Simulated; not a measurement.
# Timings for CRu: PBE, CCSDT(Q) and more

CRu has 2 atoms, and is taken here with a charge of +1 and with spin multiplicity 4, which need not be its ground state. A run at the CCSDT(Q)/def2-TZVPP level (87 basis functions) took 64 s, on one NVIDIA H100 GPU and 2 threads of an AMD EPYC 7R13 (Zen 3). Every run below took under five minutes.

Neighbour distances: Ru–C 1.61 Å. Single points, run with an electronic-structure code. Settings: unrestricted; core potential.

| Method | Basis | Energy (hartree) | Correlation energy (hartree) | Wall time | Hardware | Notes |
| --- | --- | --- | --- | --- | --- | --- |
| BLYP | def2-QZVPP (145 functions) | −132.53766 | – | 9.5 s | 1 × NVIDIA H100 + 2 threads, AMD EPYC 7R13 (Zen 3) |  |
| PBE | def2-QZVPP (145 functions) | −132.54161 | – | 15 s | 1 × NVIDIA H100 + 2 threads, AMD EPYC 7R13 (Zen 3) |  |
| B97M-V | def2-QZVPP (145 functions) | −132.55048 | – | 19 s | 1 × NVIDIA H100 + 2 threads, AMD EPYC 7R13 (Zen 3) |  |
| r²SCAN | def2-QZVPP (145 functions) | −132.57824 | – | 12 s | 1 × NVIDIA H100 + 2 threads, AMD EPYC 7R13 (Zen 3) |  |
| HF | def2-QZVPP (145 functions) | −131.58898 | – | 19 s | 1 thread, AMD EPYC 7R13 (Zen 3) |  |
| B3LYP | def2-QZVPP (145 functions) | −132.58624 | – | 7.5 s | 1 × NVIDIA H100 + 2 threads, AMD EPYC 7R13 (Zen 3) |  |
| PBE0 | def2-QZVPP (145 functions) | −132.49460 | – | 11 s | 1 × NVIDIA H100 + 2 threads, AMD EPYC 7R13 (Zen 3) |  |
| ωB97M-V | def2-QZVPP (145 functions) | −132.44764 | – | 11 s | 1 × NVIDIA H100 + 2 threads, AMD EPYC 7R13 (Zen 3) |  |
| B2PLYP | def2-QZVPP (145 functions) | −132.35642 | – | 15 s | 1 × NVIDIA H100 + 2 threads, AMD EPYC 7R13 (Zen 3) | 5 frozen orbitals |
| RPA@PBE | def2-TZVPP (87 functions) | −132.13705 | −0.58531 | 13 s | 1 thread, AMD EPYC 7R13 (Zen 3) | 5 frozen orbitals |
| CCSD(T) | def2-QZVPP (145 functions) | −132.00646 | −0.41748 | 50 s | 1 × NVIDIA H100 + 2 threads, AMD EPYC 7R13 (Zen 3) | 5 frozen orbitals |
| CCSDT(Q) | def2-TZVPP (87 functions) | −131.98937 | −0.40412 | 64 s | 1 × NVIDIA H100 + 2 threads, AMD EPYC 7R13 (Zen 3) | 5 frozen orbitals |

No ratio to PBE/def2-QZVPP is drawn for the higher levels, because of different hardware or settings or searches for a lower state. ⟨S²⟩ of the unrestricted determinant reaches 4.24, against 3.75 for a pure spin state. The T1 diagnostic reaches 0.071, so coupled cluster is less dependable here than usual. A busy host probably lengthened several of these runs.

The CCSDT(Q)/def2-TZVPP run was launched with `dft run in.yaml --threads 2 --pin off --events-out ev --progress --plain --max-ram 16896MiB --backend cuda --devices 0, --max-vram 18GiB`.

Times are wall-clock times, each measured once on a shared host, where other jobs can slow it. Other jobs may have used the GPU too. The times of the program are those of a development build of December 2026. Unless noted, its times include a search for a lower state from other starts. Results belong to these settings; their convergence is not shown here.
